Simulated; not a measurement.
# What PBEsol and HSE06 cost for Cd8Te5Se3

The system is a periodic cell of composition Cd8Te5Se3. A run at the HSE06 level (64 atoms, 1×1×1 shifted k mesh) took 78 s, on one NVIDIA H100 GPU and 11 threads of an AMD EPYC 7R13 (Zen 3).

Cell: 64 atoms, space group P1, edges of 12.670 Å, angles of 90°, 31.78 Å³ per atom. Single point with forces, populations and analysis of states, computed with an electronic-structure code. Settings: plane waves to 420 eV with PAW; a 1×1×1 shifted k mesh; no spin polarisation; symmetry off. HSE06 took 78 s on one NVIDIA H100 GPU and 11 threads of an AMD EPYC 7R13 (Zen 3). Result: gap 2.38 eV, largest force 0.030 eV/Å.

Starting cell: 64 atoms, space group P1, edges of 12.668 Å, angles of 90°, 31.76 Å³ per atom. Relaxation of the atoms and part of the cell, run with an electronic-structure code. Further output: populations. Settings: plane waves to 420 eV with PAW; a 1×1×1 shifted k mesh; no spin polarisation; symmetry off. PBEsol took 10 s on one NVIDIA H100 GPU and 11 threads of an AMD EPYC 7R13 (Zen 3). Result: relaxed volume 31.78 Å³/atom, gap 1.48 eV.

The HSE06 run was launched with `dft run in.yaml --threads 11 --pin off --max-ram 161500MiB --runs-dir r --events-out ev --progress --plain --backend cuda --devices 0, --max-vram 75GiB`.

Times are wall-clock times, each measured once on a host shared with other jobs, which makes it rough. Other jobs may have used the GPU too. The times of the program are those of a development build of December 2026. Gaps are read on the k mesh, which can miss the band edges. The results hold for the settings shown, and need not be converged.
